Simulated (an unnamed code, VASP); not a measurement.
# MgCdSe2: results and run times by method

The system is a crystal of composition MgCdSe2. A relaxation of cell and atoms at the r²SCAN+rVV10 level (8 atoms, 6×6×6 k mesh) finished in 94 s in the unnamed code, on 4 threads of an Arm Neoverse V1.

Starting cell: 8 atoms, space group I4_1/amd, edges of 6.808 Å, angles of 131.9°, 131.9° and 70.3°, 21.38 Å³ per atom. Relaxation of cell and atoms, computed with the unnamed code. Further output: fields on a grid. Settings: plane waves to 500 eV with PAW; a 6×6×6 k mesh; no spin polarisation. r²SCAN+rVV10 took 94 s on 4 threads of an Arm Neoverse V1. Result: relaxed volume 21.58 Å³/atom, gap 0.73 eV.

The cell is the same as at the start above. Single point with forces and stress, run with VASP 6.6.1. Settings: plane waves to 600 eV with PAW (Cd, Mg, Se); a 6×6×6 k mesh; no spin polarisation; PBEsol. Result: gap 0.18 eV, pressure 0.2 GPa, largest force 0.021 eV/Å.

The r²SCAN+rVV10 run was launched with `dft run input.yaml --threads 4 --pin off --max-ram 4608MiB --backend cpu --events-out ev --progress --plain --runs-dir out`.

Times are wall-clock times, each measured once on a shared host, where other jobs can slow it. The times of the unnamed code are those of a development build of December 2026. Gaps are read on the k mesh, which can miss the band edges. Results belong to these settings; their convergence is not shown here.
